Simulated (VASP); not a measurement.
Timings for La2O2F2: PBE and r²SCAN

The system is a slab of composition La2O2F2. A run at the r²SCAN level (6 atoms, 6×6×1 k mesh) finished in 41 min in VASP, with 1 MPI rank on an Intel Xeon Platinum 8375C (Ice Lake).

Cell: 6 atoms, edges of 3.791, 3.791 and 34.000 Å, angles of 90°. Single points with forces and stress, run with VASP 6.6.1. Settings: a 6×6×1 k mesh; no spin polarisation.

Method      Basis                   Gap (eV)  Largest force (eV/Å)  Wall time  Hardware                                          Notes
PBE-D3(BJ)  PAW (F, La, O), 520 eV  4.17      0.028                 4.4 min    1 MPI rank, AMD EPYC (Zen 5)                      also fields on a grid
r²SCAN      PAW (F, La, O), 580 eV  4.65      0.100                 41 min     1 MPI rank, Intel Xeon Platinum 8375C (Ice Lake)

No cost ratio is given, since the runs differ in hardware and settings. The time of r²SCAN includes a first step with PBE, which took 7.7 min.

Each step of the r²SCAN run was launched with:
    mpirun -np 1 vasp_std > vasp.out

Times are wall-clock times, each measured once on a host shared with other jobs, which makes it rough. Gaps lie between the cell's highest filled and lowest empty level on the k mesh. Results belong to these settings; their convergence is not shown here.
